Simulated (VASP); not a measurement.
# ZrCoF6 at 2 levels of theory: results, times and hardware

The system is a crystal of composition ZrCoF6. A run at the r²SCAN+U level (8 atoms, 4×4×4 k mesh) needed 7.3 min in VASP, with 1 MPI rank on an Intel Xeon. Every run below took under ten minutes.

Cell: 8 atoms, space group Fm-3m, edges of 5.649 Å, angles of 60°, 15.93 Å³ per atom. Single points with forces, stress and populations, computed with VASP 6.6.1. Settings: spin-polarised.

| Method | Basis | k mesh | Gap (eV) | Pressure (GPa) | Largest force (eV/Å) | Net moment (μB) | Wall time | Hardware | Notes |
| --- | --- | --- | --- | --- | --- | --- | --- | --- | --- |
| PBE+U | PAW (Co, F, Zr_sv), 600 eV | 8×8×8 | none | 6.1 | 0.770 | 3.00 | 6.3 min | 1 MPI rank, Intel Xeon Platinum 8488C (Sapphire Rapids) | U = 2 eV on Co |
| r²SCAN+U | PAW (Co, F, Zr_sv), 660 eV | 4×4×4 | none | 3.5 | 0.814 | 3.00 | 7.3 min | 1 MPI rank, Intel Xeon | U = 1 eV on Co; also fields on a grid |

No ratio is drawn from the two times, since the runs differ in hardware and settings. The forces show that the atoms are well away from equilibrium. The time of r²SCAN+U includes a first step with PBE, which took 2.1 min.

Each step of the r²SCAN+U run was launched with `mpirun -np 1 vasp_std > vasp.out`.

Each time is the wall time of a single run on a host shared with other jobs, which makes it rough. The results hold for the settings shown, and need not be converged.
